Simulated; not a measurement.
# The cost of calculations on BNH5Br

BNH5Br has 8 atoms, and is taken here as neutral and with spin multiplicity 1. A run at the CCSD(T)/def2-TZVPP level (180 basis functions) took 30 s, on 4 threads of an AMD EPYC.

Neighbour distances: B–N 1.48 Å, Br–H 1.68 Å, N–H 1.01 Å, B–H 1.19 Å. No bond of normal length joins BNH4 and HBr, which come within 1.32 Å. The geometry comes from a search for a transition state. Single points, computed with an electronic-structure code. Each run used 4 threads of an AMD EPYC.

| Method | Basis | Energy (hartree) | Correlation energy (hartree) | HOMO–LUMO gap (eV) | Wall time | Notes |
| --- | --- | --- | --- | --- | --- | --- |
| BLYP-D4 | def2-TZVPP (180 functions) | −2656.80475 | – | – | 2.7 s |  |
| PBE-D4 | def2-TZVPP (180 functions) | −2656.31014 | – | – | 2.6 s |  |
| B97M-V | def2-TZVPP (180 functions) | −2656.34204 | – | – | 8.5 s |  |
| r²SCAN-D4 | def2-TZVPP (180 functions) | −2656.74561 | – | – | 4.5 s |  |
| HF | STO-3G (33 functions) | −2625.64865 | – | – | 0.36 s |  |
| B3LYP-D4 | def2-TZVPP (180 functions) | −2656.85752 | – | – | 3.8 s |  |
| PBE0-D4 | def2-TZVPP (180 functions) | −2656.41085 | – | 6.28 | 4.3 s |  |
| ωB97M-V | def2-TZVPP (180 functions) | −2656.61330 | – | – | 8.5 s |  |
| B2PLYP | def2-TZVPP (180 functions) | −2656.34983 | – | – | 6.5 s | 11 frozen orbitals |
| MP2 | def2-QZVPP (353 functions) | −2655.52259 | −0.97359 | – | 26 s | 11 frozen orbitals |
| RPA@PBE | def2-TZVPP (180 functions) | −2655.47433 | −1.01809 | – | 6.0 s | 11 frozen orbitals |
| CCSD(T) | def2-TZVPP (180 functions) | −2655.17744 | −0.68189 | – | 30 s | 11 frozen orbitals |

With matching settings and hardware, B2PLYP/def2-TZVPP took about 2.5 times as long as PBE-D4/def2-TZVPP, RPA@PBE/def2-TZVPP about 2.4 times and CCSD(T)/def2-TZVPP about 12 times. No ratio to PBE-D4/def2-TZVPP is drawn for MP2/def2-QZVPP, since the runs differ in settings.

The CCSD(T)/def2-TZVPP run was launched with `dft run in.yaml --threads 4 --pin off --events-out ev --progress --plain --max-ram 9574MiB`.

Each time is the wall time of a single run on a host shared with other jobs, which makes it rough. The times of the program are those of a development build of December 2026. Unless noted, its times include a search for a lower state from other starts. Results belong to these settings; their convergence is not shown here.
